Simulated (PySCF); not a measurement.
Timings for C5H14BN: OPBE and PBE0

C5H14BN (SMILES [BH3-][NH2+]CCC1CC1) has 21 atoms, and is taken here as neutral and with spin multiplicity 1. A TDDFT calculation at the PBE0/def2-SVPD level (252 basis functions) finished in 45 s in PySCF, on 1 thread of an Arm Neoverse V2.

Neighbour distances include: C–N 1.46 Å, B–N 1.64 Å, C–C 1.50 to 1.53 Å, N–H 1.01 to 1.02 Å. TDDFT calculations with polarisability, computed with PySCF 2.14.0 (with in-house routines). Settings: density fitting. Each run used 1 thread of an Arm Neoverse V2.

Method  Basis                      Lowest singlet excitation (eV)  HOMO–LUMO gap (eV)  Wall time  Notes
OPBE    pcSseg-0 (91 functions)    6.48                            6.47                11 s       3 singlets and 5 triplets; Tamm–Dancoff
PBE0    def2-SVPD (252 functions)  6.63                            7.73                45 s       6 singlets and 2 triplets

No cost ratio is given, since the runs differ in settings.

Times are wall-clock times, each measured once on a host shared with other jobs, which makes it rough. Results belong to these settings; their convergence is not shown here.
